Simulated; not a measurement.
# How long does r²SCAN take for Pd5In3?

The system is a crystal of composition Pd5In3. A relaxation of cell and atoms at the r²SCAN level (16 atoms, 5×3×7 k mesh) finished in 2.0 min, on 6 threads of an Intel Xeon Platinum 8488C (Sapphire Rapids). Every run below took under five minutes.

Starting cell: 16 atoms, space group Pbam, edges of 5.600, 11.020 and 4.239 Å, angles of 90°, 16.35 Å³ per atom. Relaxations of cell and atoms, run with an electronic-structure code. Settings: no spin polarisation.
- PBE (plane waves to 420 eV with PAW; 4×2×4 mesh): 41 s on 4 threads of an Intel Xeon 6975P-C (Granite Rapids); relaxed volume 17.27 Å³/atom, no gap
- r²SCAN (plane waves to 500 eV with PAW (an earlier set); 5×3×7 mesh): 2.0 min on 6 threads of an Intel Xeon Platinum 8488C (Sapphire Rapids); relaxed volume 16.76 Å³/atom, no gap

No cost ratio is given, since the runs differ in hardware and settings.

The r²SCAN run was launched with `dft run input.yaml --threads 6 --pin off --max-ram 14336MiB --backend cpu --events-out ev --progress --plain --runs-dir out`.

Times are wall-clock times, each measured once on a shared host, where other jobs can slow it. The times of the program are those of a development build of December 2026. The results hold for the settings shown, and need not be converged.
